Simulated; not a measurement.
What PBE and r²SCAN cost for YIn3

The system is a crystal of composition YIn3. A relaxation of cell and atoms at the r²SCAN level (4 atoms, 10×10×10 k mesh) finished in 65 s, on 1 thread of an AMD EPYC 7R43 (Zen 3). Every run below took under five minutes.

Starting cell: 4 atoms, space group Pm-3m, edges of 4.600 Å, angles of 90°, 24.33 Å³ per atom. Relaxations of cell and atoms, computed with an electronic-structure code. Settings: a 10×10×10 k mesh; no spin polarisation.

Method  Basis        Relaxed volume (Å³/atom)  Gap (eV)  Wall time  Hardware
PBE     PAW, 420 eV  25.16                     none      68 s       1 thread, Arm Neoverse V1
PBEsol  PAW, 420 eV  23.78                     none      38 s       1 thread, Arm Neoverse V1
r²SCAN  PAW, 500 eV  24.56                     none      65 s       1 thread, AMD EPYC 7R43 (Zen 3)

No ratio to PBE is drawn for r²SCAN, since the runs differ in hardware and settings.

The r²SCAN run was launched with:
    dft run input.yaml --threads 1 --pin off --max-ram 2560MiB --backend cpu --events-out ev --progress --plain --runs-dir out

Each time is the wall time of a single run on a host shared with other jobs, which makes it rough. The times of the program are those of a development build of December 2026. Results belong to these settings; their convergence is not shown here.
